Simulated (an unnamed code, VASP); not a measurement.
The cost of calculations on NaLaS2

The system is a crystal of composition NaLaS2. A run at the G₀W₀@PBEsol level (4 atoms, 4×4×2 k mesh) needed 12 min in VASP, with 1 MPI rank on an AMD EPYC 9R14 (Zen 4).

Cell: 4 atoms, space group P4/mmm, edges of 4.196, 4.196 and 5.653 Å, angles of 90°, 24.89 Å³ per atom. Single points, computed with VASP 6.6.1. Settings: no spin polarisation.

Method       Basis                                k mesh  Gap (eV)  Pressure (GPa)  Wall time  Hardware                                                Notes
PBE          PAW (La, Na_pv, S), 500 eV           6×6×4   0.84      0.2             31 s       1 MPI rank, Intel Xeon Platinum 8559C (Emerald Rapids)  also forces, stress and fields on a grid
r²SCAN       PAW (La, Na_pv, S), 550 eV           6×6×4   1.14      −0.2            2.5 min    1 MPI rank, Intel Xeon Platinum 8559C (Emerald Rapids)  also forces and stress
HSE06        PAW (La, Na_pv, S), 400 eV           4×4×4   1.54      −0.5            39 min     1 MPI rank, Intel Xeon Platinum 8375C (Ice Lake)        also forces, stress and fields on a grid
PBE0         PAW (La, Na_pv, S), 400 eV           4×4×4   2.27      −0.6            50 min     1 MPI rank, Intel Xeon Platinum 8375C (Ice Lake)        also forces and stress
G₀W₀@PBEsol  PAW (La_GW, Na_sv_GW, S_GW), 500 eV  4×4×2   1.56      –               12 min     1 MPI rank, AMD EPYC 9R14 (Zen 4)                       148 bands; screening to 60 eV; PRECFOCK = Fast

No ratio to PBE is drawn for the higher levels, since the runs differ in hardware or settings. The 1.56 eV of G₀W₀@PBEsol is a quasiparticle gap; its starting point has 0.69 eV. The times of r²SCAN, HSE06 and PBE0 include a first step with PBE, which took 31 s, 28 s and 35 s. Of the 12 min for G₀W₀@PBEsol, the GW step itself took 6.3 min.

The cell is the same as above. Single points with forces and stress, computed with the unnamed code. Settings: no spin polarisation.

Method  Basis        k mesh  Gap (eV)  Pressure (GPa)  Notes
PBE     PAW, 420 eV  4×4×4   0.85      0.4             also fields on a grid
r²SCAN  PAW, 500 eV  6×6×4   1.13      0.0             also bands on a path
HF      PAW, 420 eV  4×4×4   7.43      5.3             also bands on a path
HSE06   PAW, 420 eV  4×4×4   1.54      −0.3            also bands on a path

No ratio to PBE is drawn for r²SCAN or HSE06, since the runs differ in hardware and settings. The gap is 0.69 eV wider with HSE06 than with PBE.

The starting cell is the same as above. Relaxation of cell and atoms, computed with the unnamed code. Further output: fields on a grid. Settings: plane waves to 420 eV with PAW; a 4×4×4 k mesh; no spin polarisation. HSE06 result: relaxed volume 24.76 Å³/atom, gap 1.55 eV.

Starting cell: 4 atoms, space group P4/mmm, edges of 4.206, 4.206 and 5.660 Å, angles of 90°, 25.03 Å³ per atom. Relaxations of cell and atoms, computed with VASP 6.6.1. Settings: a 6×6×4 k mesh; no spin polarisation.

Method  Basis                       Relaxed volume (Å³/atom)  Gap (eV)  Wall time  Hardware
PBEsol  PAW (La, Na_pv, S), 500 eV  24.10                     0.66      97 s       1 MPI rank, Intel Xeon Platinum 8559C (Emerald Rapids)
r²SCAN  PAW (La, Na_pv, S), 550 eV  24.80                     1.13      14 min     1 MPI rank, Intel Xeon Platinum 8375C (Ice Lake)

No cost ratio is given, since the runs differ in hardware and settings. The time of r²SCAN includes a first relaxation with PBE, which took 93 s.

Each step of the G₀W₀@PBEsol run was launched with:
    mpirun -np 1 vasp_std > vasp.out

Times are wall-clock times, each measured once on a host shared with other jobs, which makes it rough. Gaps are read on the k mesh, which can miss the band edges. The results hold for the settings shown, and need not be converged.
